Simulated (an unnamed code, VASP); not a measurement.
# CuAsSe at 2 levels of theory: results, times and hardware

The system is a crystal of composition CuAsSe. A run at the r²SCAN level (12 atoms, 5×9×4 k mesh) finished in 46 min in VASP, with 1 MPI rank on an AMD EPYC (Zen 5).

Starting cell: 12 atoms, space group Pnma, edges of 11.742, 3.934 and 5.567 Å, angles of 90°, 21.43 Å³ per atom. Relaxation of cell and atoms, computed with the unnamed code. Settings: plane waves to 420 eV with PAW; a 4×10×8 k mesh; no spin polarisation; PBE-D3(BJ). Result: relaxed volume 21.15 Å³/atom, no gap.

Another cell: 12 atoms, space group Pnma, edges of 6.812, 3.650 and 8.934 Å, angles of 90°, 18.51 Å³ per atom. Single point with forces and stress, run with VASP 6.6.1. Settings: plane waves to 660 eV with PAW (As, Cu, Se); a 5×9×4 k mesh; no spin polarisation. r²SCAN took 46 min with 1 MPI rank on an AMD EPYC (Zen 5). Result: no gap, pressure 0.1 GPa, largest force 2.170 eV/Å.

The forces show that the atoms are well away from equilibrium. The time of r²SCAN includes a first step with PBE, which took 13 min.

Each step of the r²SCAN run was launched with `mpirun -np 1 vasp_std > vasp.out`.

Each time is the wall time of a single run on a shared host, where other jobs can slow it. The unnamed code was a development build of December 2026. Results belong to these settings; their convergence is not shown here.
